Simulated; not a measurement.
# C3H7FMg: results and run times by method

C3H7FMg has 12 atoms, and is taken here with a charge of +1 and with spin multiplicity 2. A run at the B2PLYP/pcseg-2 level (237 basis functions) took 33 s, on 4 threads of an Arm Neoverse V1. Every run below took under a minute.

Neighbour distances: Mg–F 1.77 Å, Mg–C 2.11 Å, C–C 1.53 Å, C–H 1.10 to 1.11 Å. Single point, computed with an electronic-structure code. Settings: def2-TZVPD (249 functions); unrestricted. PBE0 took 12 s on 2 threads of an Arm Neoverse V1. Result: energy −417.92825 hartree.

Another geometry was used too. Neighbour distances: Mg–F 1.76 Å, Mg–C 2.10 Å, C–C 1.53 Å, C–H 1.09 to 1.10 Å. Single point, computed with an electronic-structure code. Settings: pcseg-2 (237 functions); unrestricted. B2PLYP (5 frozen orbitals) took 33 s on 4 threads of an Arm Neoverse V1. Result: energy −417.99596 hartree.

The B2PLYP/pcseg-2 run was launched with `dft run in.yaml --threads 4 --pin off --events-out ev --progress --plain --max-ram 10444MiB`.

Each time is the wall time of a single run on a host shared with other jobs, which makes it rough. The program was a development build of December 2026, and later builds may differ in speed. Unless noted, its times include a search for a lower state from other starts. Results belong to these settings; their convergence is not shown here.
